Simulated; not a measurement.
# Timings for CHF2Ge: HF and r²SCAN

CHF2Ge (SMILES [CH+]=[Ge]([F])[F]) has 5 atoms, and is taken here with a charge of +1 and with spin multiplicity 1. A run at the r²SCAN-D4/def2-SVP level (79 basis functions) took 0.91 s, on 1 thread of an Intel Xeon 6975P-C (Granite Rapids).

Neighbour distances: Ge–F 1.70 Å, Ge–C 1.97 Å, C–H 1.11 Å. Single points, computed with an electronic-structure code. Each run used 1 thread of an Intel Xeon 6975P-C (Granite Rapids).
- r²SCAN-D4 (def2-SVP, 79 functions; no search from other starts): 0.91 s; energy −2314.38091 hartree, HOMO–LUMO gap 1.31 eV
- HF (STO-3G, 34 functions): 0.16 s; energy −2285.44589 hartree

No ratio is drawn from the two times, since the runs differ in settings.

The r²SCAN-D4/def2-SVP run was launched with `dft run input.yaml --threads 1 --pin off --max-ram 2610MiB --events-out events.jsonl --progress --plain --runs-dir runs`.

Times are wall-clock times, each measured once on a host shared with other jobs, which makes it rough. The program was a development build of December 2026, and later builds may differ in speed. Unless noted, its times include a search for a lower state from other starts. Results belong to these settings; their convergence is not shown here.
